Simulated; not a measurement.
# LiSiNH4S: results and run times by method

LiSiNH4S has 8 atoms, and is taken here as neutral and with spin multiplicity 1. A run at the CCSD(T)/def2-TZVPP level (190 basis functions) needed 60 s, on 2 threads of an Intel Xeon Platinum 8259CL (Cascade Lake). Every run below took under five minutes.

Neighbour distances include: Si–S 2.34 Å, Si–N 1.90 Å, Li–S 2.28 Å, Li–Si 2.73 Å. Single points, run with an electronic-structure code. Settings: def2-TZVPP (190 functions). Hardware for each run: 2 threads of an Intel Xeon Platinum 8259CL (Cascade Lake).

| Method | Energy (hartree) | Correlation energy (hartree) | HOMO–LUMO gap (eV) | Wall time | Notes |
| --- | --- | --- | --- | --- | --- |
| PBE-D4 | −752.07835 | – | – | 4.5 s |  |
| r²SCAN-D4 | −752.39390 | – | – | 8.5 s |  |
| B3LYP-D4 | −752.54536 | – | – | 6.0 s |  |
| PBE0-D4 | −752.14469 | – | 4.20 | 6.5 s |  |
| ωB97M-V | −752.41009 | – | – | 15 s |  |
| CCSD(T) | −751.44019 | −0.63480 | – | 60 s | 11 frozen orbitals |

At the same numerical settings on the same kind of machine, r²SCAN-D4 took about 1.9 times as long as PBE-D4, ωB97M-V about 3.4 times and CCSD(T) about 13 times.

The CCSD(T) run was launched with `dft run in.yaml --threads 2 --pin off --events-out ev --progress --plain --max-ram 4352MiB`.

Each time is the wall time of a single run on a host shared with other jobs, which makes it rough. The times of the program are those of a development build of December 2026. Unless noted, its times include a search for a lower state from other starts. The results hold for the settings shown, and need not be converged.
